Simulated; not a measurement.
C2H5OSi: results and run times by method

C2H5OSi has 9 atoms, and is taken here with a charge of +1 and with spin multiplicity 1. A run at the CCSD(T)/def2-TZVPP level (205 basis functions) finished in 63 s, on 2 threads of an Arm Neoverse V1. Every run below took under five minutes.

Neighbour distances include: Si–C 1.80 to 2.19 Å, C–O 1.29 Å, C–C 1.37 Å, Si–H 1.47 Å. Single points, run with an electronic-structure code. Settings: def2-TZVPP (205 functions). Hardware for each run: 2 threads of an Arm Neoverse V1.

Method     Energy (hartree)  Correlation energy (hartree)  HOMO–LUMO gap (eV)  Wall time  Notes
PBE-D4     −443.33513        –                             –                   2.3 s
r²SCAN-D4  −443.55029        –                             –                   4.0 s
B3LYP-D4   −443.69307        –                             –                   2.8 s
PBE0-D4    −443.36630        –                             6.30                3.0 s
ωB97M-V    −443.57748        –                             –                   9.0 s
CCSD(T)    −442.90791        −0.72028                      –                   63 s       8 frozen orbitals

On like hardware and at like settings, r²SCAN-D4 took about 1.7 times as long as PBE-D4, ωB97M-V about 3.9 times and CCSD(T) about 27 times.

The CCSD(T) run was launched with:
    dft run in.yaml --threads 2 --pin off --events-out ev --progress --plain --max-ram 4352MiB

Each time is the wall time of a single run on a shared host, where other jobs can slow it. The times of the program are those of a development build of December 2026. Unless noted, its times include a search for a lower state from other starts. The results hold for the settings shown, and need not be converged.
